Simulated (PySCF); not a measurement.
# Timings for C3H3BiO2: TPSS and TPSSh

C3H3BiO2 has 9 atoms, and is taken here with a charge of +2 and with spin multiplicity 1. A run at the TPSSh level (111 basis functions) finished in 11 s in PySCF, on 2 threads of an Intel Xeon Platinum 8488C (Sapphire Rapids), building on an earlier run. Every run below took under a minute.

Neighbour distances: Bi–O 2.10 Å, C–O 1.30 Å, C–C 1.40 Å, C–H 1.09 to 1.10 Å. Single points with forces, run with PySCF 2.14.0. Settings: Bi def2-SVP with ECP60, O def2-SVP, C def2-SVP, H def2-SVP (111 functions); density fitting; started from an earlier run. Each run used 2 threads of an Intel Xeon Platinum 8488C (Sapphire Rapids).

| Method | Energy (hartree) | HOMO–LUMO gap (eV) | Wall time |
| --- | --- | --- | --- |
| TPSS | −480.26449 | 2.00 | 12 s |
| TPSSh | −480.22393 | 2.56 | 11 s |

No cost ratio is given, because of a start from an earlier run.

The TPSSh run was launched with `OMP_NUM_THREADS=2 python run.py`.

Each time is the wall time of a single run on a shared host, where other jobs can slow it. Results belong to these settings; their convergence is not shown here.
